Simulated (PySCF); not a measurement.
# The cost of calculations on C2H4N2OSSi

C2H4N2OSSi (SMILES [SiH3]Oc1cnsn1) has 11 atoms, and is taken here as neutral and with spin multiplicity 1. An NMR calculation at the B3LYP/pcSseg-1 level (153 basis functions) finished in 16 s in PySCF, on 1 thread of an Arm Neoverse V1. Every run below took under a minute.

Neighbour distances include: N–S 1.65 Å, Si–O 1.71 Å, C–O 1.33 Å, C–N 1.31 Å. NMR calculations, run with PySCF 2.14.0 (with in-house routines). Settings: pcSseg-1 (153 functions); density fitting. Each one ran with 1 thread of an Arm Neoverse V1.

| Method | Mean C shielding (ppm) | Mean H shielding (ppm) | HOMO–LUMO gap (eV) | Wall time |
| --- | --- | --- | --- | --- |
| BP86 | 26.5 | 25.39 | 3.92 | 21 s |
| OPBE | 38.3 | 25.36 | 3.98 | 23 s |
| B3LYP | 21.9 | 25.65 | 5.46 | 16 s |
| CAM-B3LYP | 21.8 | 25.57 | 8.22 | 21 s |
| LC-ωPBE | 26.3 | 25.56 | 10.53 | 28 s |

On like hardware and at like settings, B3LYP took about 0.73 times as long as BP86. A ratio under one can come from fewer iterations or a quieter host.

Times are wall-clock times, each measured once on a host shared with other jobs, which makes it rough. The results hold for the settings shown, and need not be converged.
